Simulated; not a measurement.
# How long does r²SCAN take for Li4Ti3O8?

The system is a crystal of composition Li4Ti3O8. A run at the r²SCAN level (15 atoms, 5×5×5 k mesh) finished in 78 s, on 1 thread of an Arm Neoverse V1. Every run below took under five minutes.

Cell: 15 atoms, space group C2/m, edges of 5.905, 5.905 and 6.008 Å, angles of 120.4°, 120.4° and 60.6°, 9.86 Å³ per atom. Single points with forces, stress, populations, fields on a grid and field gradients, computed with an electronic-structure code. Settings: a 5×5×5 k mesh; no spin polarisation. Hardware for each run: 1 thread of an Arm Neoverse V1.

| Method | Basis | Gap (eV) | Pressure (GPa) | Largest force (eV/Å) | Wall time |
| --- | --- | --- | --- | --- | --- |
| PBE | PAW, 420 eV | 2.24 | −1.9 | 0.212 | 37 s |
| r²SCAN | PAW, 500 eV | 2.58 | −6.0 | 0.477 | 78 s |

No ratio is drawn from the two times, since the runs differ in settings.

The r²SCAN run was launched with `dft run input.yaml --threads 1 --pin off --max-ram 2560MiB --backend cpu --events-out ev --progress --plain --runs-dir out`.

Times are wall-clock times, each measured once on a shared host, where other jobs can slow it. The times of the program are those of a development build of December 2026. Gaps are read on the k mesh, which can miss the band edges. The results hold for the settings shown, and need not be converged.
